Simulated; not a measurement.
How long does MP2 take for K8?

K8 has 8 atoms, and is taken here as neutral and with spin multiplicity 3, which need not be its ground state. A run at the MP2/def2-TZVP level (264 basis functions) took 1.9 min, on 4 threads of an Arm Neoverse N1, building on an earlier run.

Neighbour distances: K–K 4.22 to 4.78 Å. Single points, run with an electronic-structure code. Settings: unrestricted; no search from other starts. Each one ran with 4 threads of an Arm Neoverse N1.

Method    Basis                      Energy (hartree)  Correlation energy (hartree)  Wall time  Notes
PBE       def2-TZVP (264 functions)  −4797.67396       –                             48 s       started from an earlier run
HF        STO-3G (104 functions)     −4744.71073       –                             4.9 s
PBE0      def2-TZVP (264 functions)  −4798.04752       –                             2.5 min    started from an earlier run
PBE-QIDH  def2-TZVP (264 functions)  −4797.24641       –                             2.7 min    40 frozen orbitals; started from an earlier run
MP2       def2-TZVP (264 functions)  −4794.57866       −1.33024                      1.9 min    40 frozen orbitals; started from an earlier run

No ratio to PBE/def2-TZVP is drawn for PBE0/def2-TZVP, PBE-QIDH/def2-TZVP or MP2/def2-TZVP, because of a start from an earlier run. ⟨S²⟩ of the unrestricted determinant reaches 4.01, against 2.00 for a pure spin state.

The MP2/def2-TZVP run was launched with:
    dft run in.yaml --threads 4 --pin off --events-out ev --progress --plain --max-ram 8704MiB

Times are wall-clock times, each measured once on a host shared with other jobs, which makes it rough. The times of the program are those of a development build of December 2026. The results hold for the settings shown, and need not be converged.
